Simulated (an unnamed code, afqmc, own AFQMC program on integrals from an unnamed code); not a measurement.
# How long does CCSDTQ take for BGeH2?

BGeH2 has 4 atoms, and is taken here as neutral and with spin multiplicity 4, which need not be its ground state. A run at the CCSDTQ/cc-pVDZ level (51 basis functions) needed 28 s in the unnamed code, on one NVIDIA H100 GPU and 2 threads of an AMD EPYC 7R13 (Zen 3).

Neighbour distances: B–Ge 1.93 Å, Ge–H 1.54 Å. Single points, computed with the unnamed code.

| Method | Basis | Energy (hartree) | Correlation energy (hartree) | Dipole (D) | Wall time | Hardware | Notes |
| --- | --- | --- | --- | --- | --- | --- | --- |
| PBE | cc-pVTZ (101 functions) | −2102.53339 | – | – | 1.7 s | 1 × NVIDIA H100 + 2 threads, AMD EPYC 7R13 (Zen 3) | unrestricted |
| r²SCAN | cc-pVTZ (101 functions) | −2102.87559 | – | 1.38 | 1.7 s | 1 × NVIDIA H100 + 2 threads, AMD EPYC 7R13 (Zen 3) | unrestricted; also forces |
| HF | cc-pVTZ (101 functions) | −2101.10229 | – | – | 1.7 s | 1 thread, AMD EPYC 7R13 (Zen 3) | unrestricted |
| B3LYP | cc-pVTZ (101 functions) | −2102.94307 | – | – | 3.2 s | 1 × NVIDIA H100 + 2 threads, AMD EPYC 7R13 (Zen 3) | unrestricted |
| PBE0 | cc-pVTZ (101 functions) | −2102.59637 | – | 1.52 | 1.9 s | 1 × NVIDIA H100 + 2 threads, AMD EPYC 7R13 (Zen 3) | unrestricted; also forces |
| ωB97M-V | cc-pVTZ (101 functions) | −2102.75230 | – | 1.52 | 6.0 s | 1 × NVIDIA H100 + 2 threads, AMD EPYC 7R13 (Zen 3) | unrestricted; also forces |
| B2PLYP | cc-pVTZ (101 functions) | −2102.44710 | – | – | 3.2 s | 1 × NVIDIA H100 + 2 threads, AMD EPYC 7R13 (Zen 3) | 15 frozen orbitals; unrestricted |
| RPA@PBE | cc-pVTZ (101 functions) | −2101.40523 | −0.33646 | – | 3.7 s | 1 × NVIDIA H100 + 2 threads, AMD EPYC 7R13 (Zen 3) | 15 frozen orbitals; unrestricted |
| CCSD(T) | cc-pVTZ (101 functions) | −2101.28863 | −0.18631 | – | 3.8 s | 1 × NVIDIA H100 + 2 threads, AMD EPYC 7R13 (Zen 3) | 15 frozen orbitals; unrestricted; also forces |
| CCSDT(Q) | cc-pVTZ (101 functions) | −2101.29032 | −0.18800 | – | 7.5 s | 1 × NVIDIA H100 + 2 threads, AMD EPYC 7R13 (Zen 3) | 15 frozen orbitals; unrestricted |
| CCSDTQ | cc-pVDZ (51 functions) | −2101.18426 | −0.15955 | – | 28 s | 1 × NVIDIA H100 + 2 threads, AMD EPYC 7R13 (Zen 3) | 15 frozen orbitals; restricted open-shell |

No ratio to PBE/cc-pVTZ is drawn for the higher levels, because of different settings or searches for a lower state. CCSDT(Q)/cc-pVTZ lies 1.69 millihartree below CCSD(T)/cc-pVTZ. A busy host probably lengthened the run of CCSDTQ/cc-pVDZ.

Another geometry was used too. Neighbour distances: B–Ge 1.89 Å, Ge–H 1.52 Å. Single point, computed with afqmc (an in-house AFQMC program). Settings: cc-pVTZ (101 functions); unrestricted; 9 correlated electrons; integrals made beforehand. AFQMC/HF (phaseless, with the HF trial state; statistical error 0.90 millihartree) result: energy −2101.28428 hartree.

The CCSDTQ/cc-pVDZ run was launched with `dft run in.yaml --threads 2 --pin off --events-out ev --progress --plain --max-ram 16896MiB --backend cuda --devices 0, --max-vram 18GiB`.

Times are wall-clock times, each measured once on a host shared with other jobs, which makes it rough. Other jobs may have used the GPU too. The unnamed code was a development build of December 2026, and later builds may differ in speed. Unless noted, its times include a search for a lower state from other starts. The results hold for the settings shown, and need not be converged.
